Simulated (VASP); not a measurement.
# What PBE and HSE06 cost for Ti

The system is a periodic cell of composition Ti. A run at the HSE06 level (1 atom, 1×1×1 k mesh) took 72 min in VASP, with 1 MPI rank on an Intel Xeon 6975P-C (Granite Rapids).

Cell: 1 atom, edges of 14.000, 14.400 and 14.800 Å, angles of 90°. Single points with populations, computed with VASP 6.6.1. Settings: a 1×1×1 k mesh; spin-polarised; symmetry off.
- LDA (plane waves to 400 eV with PAW (Ti_sv)): 7.5 min with 1 MPI rank on an Intel Xeon; no gap, net moment 3.09 μB
- PBE (plane waves to 400 eV with PAW (Ti_sv); also fields on a grid): 15 min with 1 MPI rank on an Intel Xeon Platinum 8481C (Sapphire Rapids); gap 0.82 eV, net moment 4.00 μB
- r²SCAN (plane waves to 440 eV with PAW (Ti_sv)): 31 min with 1 MPI rank on an Intel Xeon; gap 1.63 eV, net moment 4.00 μB
- HSE06 (plane waves to 520 eV with PAW (Ti_sv); also fields on a grid): 72 min with 1 MPI rank on an Intel Xeon 6975P-C (Granite Rapids); gap 2.16 eV, net moment 4.00 μB
- PBE0 (plane waves to 520 eV with PAW (Ti_sv)): 59 min with 1 MPI rank on an Intel Xeon 6975P-C (Granite Rapids); gap 2.88 eV, net moment 4.00 μB

No ratio to PBE is drawn for r²SCAN, HSE06 or PBE0, since the runs differ in hardware and settings. The times of r²SCAN, HSE06 and PBE0 include a first step with PBE, which took 16 min, 27 min and 31 min. A busy host probably lengthened the runs of HSE06 and PBE0.

Each step of the HSE06 run was launched with `mpirun -np 1 vasp_gam > vasp.out`.

Times are wall-clock times, each measured once on a host shared with other jobs, which makes it rough. Gaps lie between the cell's highest filled and lowest empty level on the k mesh. The results hold for the settings shown, and need not be converged.
